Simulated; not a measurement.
# The cost of calculations on HfTiN2

The system is a crystal of composition HfTiN2. A run at the HSE06 level (4 atoms, 6×6×4 k mesh) finished in 16 s, on 4 threads of an Intel Xeon 6975P-C (Granite Rapids).

Cell: 4 atoms, space group P4/mmm, edges of 3.125, 3.125 and 4.415 Å, angles of 90°, 10.78 Å³ per atom. Single points with forces, run with an electronic-structure code.

| Method | Basis | k mesh | Gap (eV) | Pressure (GPa) | Net moment (μB) | Wall time | Hardware | Notes |
| --- | --- | --- | --- | --- | --- | --- | --- | --- |
| PBE | PAW, 600 eV | 8×8×6 | none | – | – | 4.7 s | 2 threads, Arm Neoverse V1 | no spin polarisation |
| r²SCAN+U | PAW, 500 eV | 6×6×4 | none | 5.9 | 0.98 | 4.2 min | 2 threads, Intel Xeon at 2.7 GHz | U = 2 eV on Hf, 2 eV on Ti; spin-polarised; also stress and fields on a grid |
| HSE06 | PAW, 600 eV | 6×6×4 | none | – | – | 16 s | 4 threads, Intel Xeon 6975P-C (Granite Rapids) | no spin polarisation |

No ratio to PBE is drawn for r²SCAN+U or HSE06, since the runs differ in hardware and settings.

Starting cell: 8 atoms, space group P4/mmm, edges of 4.379 Å, angles of 90°, 10.50 Å³ per atom. Relaxation of cell and atoms, computed with an electronic-structure code. Settings: plane waves to 500 eV with PAW; an 8×8×8 k mesh; no spin polarisation. r²SCAN took 3.6 min on 1 thread of an Arm Neoverse V2. Result: relaxed volume 10.67 Å³/atom, no gap.

The HSE06 run was launched with `dft run input.yaml --threads 4 --pin off --max-ram 12288MiB --backend cpu --events-out ev --progress --plain --runs-dir out`.

Times are wall-clock times, each measured once on a host shared with other jobs, which makes it rough. The program was a development build of December 2026, and later builds may differ in speed. With spin, its times can include a search for a lower state. Some runs may not have reached the lowest state. Results belong to these settings; their convergence is not shown here.
